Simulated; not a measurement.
# What PBE and CCSD(T) cost for C3H6BFO

C3H6BFO (SMILES BOC(F)=CC) has 12 atoms, and is taken here as neutral and with spin multiplicity 1. A run at the CCSD(T)/def2-TZVPP level (270 basis functions) took 4.3 min, on 4 threads of an Arm Neoverse V1. Every run below took under five minutes.

Neighbour distances include: C–F 1.33 Å, C–O 1.34 Å, B–O 1.36 Å, C–C 1.32 to 1.49 Å. Single points, computed with an electronic-structure code. Each one ran with 4 threads of an Arm Neoverse V1.

| Method | Basis | Energy (hartree) | Correlation energy (hartree) | HOMO–LUMO gap (eV) | Dipole (D) | Wall time | Notes |
| --- | --- | --- | --- | --- | --- | --- | --- |
| PBE-D4 | def2-TZVPP (270 functions) | −317.60851 | – | 3.97 | 1.38 | 2.6 s | also forces |
| r²SCAN-D4 | def2-TZVPP (270 functions) | −317.81162 | – | 4.46 | 1.22 | 4.9 s | also forces |
| B3LYP-D4 | def2-TZVPP (270 functions) | −318.00305 | – | 5.61 | 1.19 | 4.6 s | also forces |
| PBE0-D4 | def2-TZVPP (270 functions) | −317.62707 | – | 6.04 | – | 2.9 s |  |
| ωB97X-V | def2-TZVPP (270 functions) | −317.87846 | – | 10.45 | – | 8.0 s |  |
| B2PLYP | def2-TZVPP (270 functions) | −317.74238 | – | – | – | 6.0 s | 6 frozen orbitals |
| MP2 | def2-QZVPP (522 functions) | −317.38451 | −1.14994 | – | – | 26 s | 6 frozen orbitals |
| CCSD(T) | def2-TZVPP (270 functions) | −317.36956 | −1.14940 | – | – | 4.3 min | 6 frozen orbitals |

On like hardware and at like settings, r²SCAN-D4/def2-TZVPP took about 1.9 times as long as PBE-D4/def2-TZVPP, and B3LYP-D4/def2-TZVPP about 1.8 times. No ratio to PBE-D4/def2-TZVPP is drawn for the other higher levels, since the runs differ in settings.

The CCSD(T)/def2-TZVPP run was launched with `dft run in.yaml --threads 4 --pin off --events-out ev --progress --plain --max-ram 10444MiB`.

Times are wall-clock times, each measured once on a shared host, where other jobs can slow it. The program was a development build of December 2026, and later builds may differ in speed. Unless noted, its times include a search for a lower state from other starts. The results hold for the settings shown, and need not be converged.
